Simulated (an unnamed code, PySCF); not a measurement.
# Timings for C4H12BP: r²SCAN and more

C4H12BP (SMILES [BH3-][PH+](C)C(=C)C) has 18 atoms, and is taken here as neutral and with spin multiplicity 1.

Neighbour distances include: C–P 1.82 to 1.83 Å, B–P 1.92 Å, C–C 1.33 to 1.50 Å, P–H 1.39 Å. Single points, computed with the unnamed code. Hardware for each run: 2 threads of an Intel Xeon at 2.7 GHz.
- r²SCAN-D4 (def2-SVP, 148 functions; no search from other starts): 2.8 s; energy −525.43419 hartree, HOMO–LUMO gap 5.54 eV
- HF (STO-3G, 46 functions): 0.47 s; energy −517.87024 hartree

No ratio is drawn from the two times, since the runs differ in settings.

Neighbour distances include: C–P 1.82 to 1.83 Å, B–P 1.92 Å, C–C 1.33 to 1.50 Å, P–H 1.39 Å. NMR calculation with field gradients and fields on a grid, run with PySCF 2.14.0 (with in-house routines). Settings: pcSseg-1 (169 functions); density fitting; PBE0. Result: mean C shielding 108.9 ppm, mean H shielding 29.26 ppm, HOMO–LUMO gap 7.26 eV.

The r²SCAN-D4/def2-SVP run was launched with `dft run input.yaml --threads 2 --pin off --max-ram 5220MiB --events-out events.jsonl --progress --plain --runs-dir runs`.

Each time is the wall time of a single run on a shared host, where other jobs can slow it. The times of the unnamed code are those of a development build of December 2026. Unless noted, its times include a search for a lower state from other starts. The results hold for the settings shown, and need not be converged.
